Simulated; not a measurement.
What PBE and CCSD(T) cost for BH2O

BH2O has 4 atoms, and is taken here with a charge of −1 and with spin multiplicity 1. A run at the CCSD(T)/def2-TZVPPD level (111 basis functions) needed 1.8 s, on 2 threads of an Arm Neoverse V1. Every run below took under ten seconds.

Neighbour distances: B–O 1.23 Å, H–H 0.76 Å. No bond of normal length joins BO and H2, which come within 2.23 Å. Single points, run with an electronic-structure code. Settings: def2-TZVPPD (111 functions). Hardware for each run: 2 threads of an Arm Neoverse V1.

Method     Energy (hartree)  Correlation energy (hartree)  HOMO–LUMO gap (eV)  Wall time  Notes
PBE-D4     −101.21072        –                             –                   0.50 s
r²SCAN-D4  −101.27540        –                             –                   1.1 s
B3LYP-D4   −101.35072        –                             –                   0.70 s
PBE0-D4    −101.20971        –                             4.85                0.60 s
ωB97M-V    −101.29887        –                             –                   2.0 s
CCSD(T)    −101.14058        −0.39222                      –                   1.8 s      2 frozen orbitals

At the same numerical settings on the same kind of machine, ωB97M-V took about 1.8 times as long as r²SCAN-D4, and CCSD(T) about 1.5 times. No ratio to r²SCAN-D4 is drawn for B3LYP-D4 or PBE0-D4, because of a very short run.

The CCSD(T) run was launched with:
    dft run in.yaml --threads 2 --pin off --events-out ev --progress --plain --max-ram 4352MiB

Times are wall-clock times, each measured once on a host shared with other jobs, which makes it rough. The times of the program are those of a development build of December 2026. Unless noted, its times include a search for a lower state from other starts. Results belong to these settings; their convergence is not shown here.
